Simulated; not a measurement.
# The cost of calculations on C4H2FN

C4H2FN (SMILES N#CC1(F)C=C1) has 8 atoms, and is taken here as neutral and with spin multiplicity 1. A run at the r²SCAN-D4/def2-SVP level (94 basis functions) took 1.2 s, on 2 threads of an Intel Xeon at 2.7 GHz.

Neighbour distances: C–F 1.39 Å, C–N 1.14 Å, C–C 1.30 to 1.50 Å, C–H 1.06 Å. Single points, computed with an electronic-structure code. Each run used 2 threads of an Intel Xeon at 2.7 GHz.

| Method | Basis | Energy (hartree) | Wall time | Notes |
| --- | --- | --- | --- | --- |
| r²SCAN-D4 | def2-SVP (94 functions) | −307.70157 | 1.2 s | no search from other starts |
| HF | STO-3G (32 functions) | −302.40326 | 0.18 s |  |

No cost ratio is given, since the runs differ in settings.

The r²SCAN-D4/def2-SVP run was launched with `dft run input.yaml --threads 2 --pin off --max-ram 4350MiB --events-out events.jsonl --progress --plain --runs-dir runs`.

Each time is the wall time of a single run on a host shared with other jobs, which makes it rough. The times of the program are those of a development build of December 2026. Unless noted, its times include a search for a lower state from other starts. The results hold for the settings shown, and need not be converged.
